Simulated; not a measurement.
# Timings for C12H8: PBE, MP2 and more

C12H8 (SMILES C1=Cc2cccc3cccc1c23) has 20 atoms, and is taken here as neutral and with spin multiplicity 1. A run at the MP2/cc-pVTZ level (460 basis functions) needed 77 s, on 4 threads of an AMD EPYC (Zen 3). Every run below took under five minutes.

Neighbour distances: C–C 1.36 to 1.47 Å, C–H 1.08 Å. Single points, computed with an electronic-structure code. Each one ran with 4 threads of an AMD EPYC (Zen 3).

| Method | Basis | Energy (hartree) | Dipole (D) | Wall time | Notes |
| --- | --- | --- | --- | --- | --- |
| PBE-D4 | def2-TZVPP | −461.68323 | 0.35 | 23 s | also forces |
| r²SCAN-D4 | def2-TZVPP | −461.99438 | 0.35 | 45 s | also forces |
| B3LYP-D4 | def2-TZVPP | −462.29941 | 0.32 | 54 s | also forces |
| PBE0-D4 | def2-TZVPP | −461.72212 | 0.32 | 43 s | also forces |
| ωB97M-V | def2-TZVPP | −462.07513 | 0.24 | 99 s | also forces |
| B2PLYP | def2-TZVPP | −461.84667 | – | 79 s |  |
| MP2 | cc-pVTZ (460 functions) | −461.08496 | – | 77 s |  |

With matching settings and hardware, r²SCAN-D4/def2-TZVPP took about 1.9 times as long as PBE-D4/def2-TZVPP, and ωB97M-V/def2-TZVPP about 4.3 times. No ratio to PBE-D4/def2-TZVPP is drawn for B2PLYP/def2-TZVPP or MP2/cc-pVTZ, since the runs differ in settings.

The MP2/cc-pVTZ run was launched with `dft run input.yaml --threads 4 --pin off --max-ram 11264MiB --backend cpu --events-out ev --progress --plain --runs-dir out`.

Each time is the wall time of a single run on a shared host, where other jobs can slow it. The times of the program are those of a development build of December 2026. Unless noted, its times include a search for a lower state from other starts. Results belong to these settings; their convergence is not shown here.
